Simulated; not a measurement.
# How long does HSE06 take for Hf16SiO31?

The system is a supercell of composition Hf16SiO31 with a charge of −2 per cell. A run at the HSE06 level (48 atoms, 1×1×1 shifted k mesh) needed 31 s, on one NVIDIA H100 GPU and 4 threads of an AMD EPYC 7R13 (Zen 3). Every run below took under a minute.

Cell: 48 atoms, edges of 10.192, 10.353 and 5.271 Å, angles of 90°, 99.6° and 90°, 11.42 Å³ per atom. Single points with forces, populations and analysis of states, computed with an electronic-structure code. Settings: a 1×1×1 shifted k mesh; no spin polarisation; symmetry off. Each one ran with one NVIDIA H100 GPU and 4 threads of an AMD EPYC 7R13 (Zen 3).
- r²SCAN (plane waves to 500 eV with PAW): 9.0 s; gap 1.46 eV, largest force 0.364 eV/Å
- HSE06 (plane waves to 420 eV with PAW): 31 s; gap 2.09 eV, largest force 0.457 eV/Å

No ratio is drawn from the two times, since the runs differ in settings. At one k point in this cell, the results of HSE06 may be off.

The HSE06 run was launched with `dft run in.yaml --threads 4 --pin off --max-ram 61750MiB --runs-dir r --events-out ev --progress --plain --backend cuda --devices 0, --max-vram 37GiB`.

Each time is the wall time of a single run on a host shared with other jobs, which makes it rough. Other jobs may have used the GPU too. The times of the program are those of a development build of December 2026. Gaps lie between the cell's highest filled and lowest empty level on the k mesh. The 1×1×1 mesh is coarse, and a denser one would cost more. The results hold for the settings shown, and need not be converged.
